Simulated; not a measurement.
# C2H5BSi at 6 levels of theory: results, times and hardware

C2H5BSi has 9 atoms, and is taken here as neutral and with spin multiplicity 1. A run at the CCSD(T)/def2-TZVPP level (205 basis functions) took 53 s, on 2 threads of an Arm Neoverse V2.

Neighbour distances include: Si–C 1.69 to 1.73 Å, B–Si 2.07 Å, B–C 1.44 Å, Si–H 1.66 Å. The geometry need not be a minimum. Single points, computed with an electronic-structure code. Settings: def2-TZVPP (205 functions). Each run used 2 threads of an Arm Neoverse V2.
- PBE-D4: 2.0 s; energy −393.20795 hartree
- r²SCAN-D4: 4.7 s; energy −393.41067 hartree
- B3LYP-D4: 2.5 s; energy −393.53935 hartree
- PBE0-D4: 2.7 s; energy −393.24875 hartree, HOMO–LUMO gap 5.56 eV
- ωB97M-V: 8.5 s; energy −393.42507 hartree
- CCSD(T) (8 frozen orbitals): 53 s; energy −392.80292 hartree, correlation energy −0.61490 hartree

With matching settings and hardware, r²SCAN-D4 took about 2.3 times as long as PBE-D4, ωB97M-V about 4.3 times and CCSD(T) about 27 times.

The CCSD(T) run was launched with `dft run in.yaml --threads 2 --pin off --events-out ev --progress --plain --max-ram 4352MiB`.

Times are wall-clock times, each measured once on a shared host, where other jobs can slow it. The program was a development build of December 2026, and later builds may differ in speed. Unless noted, its times include a search for a lower state from other starts. The results hold for the settings shown, and need not be converged.
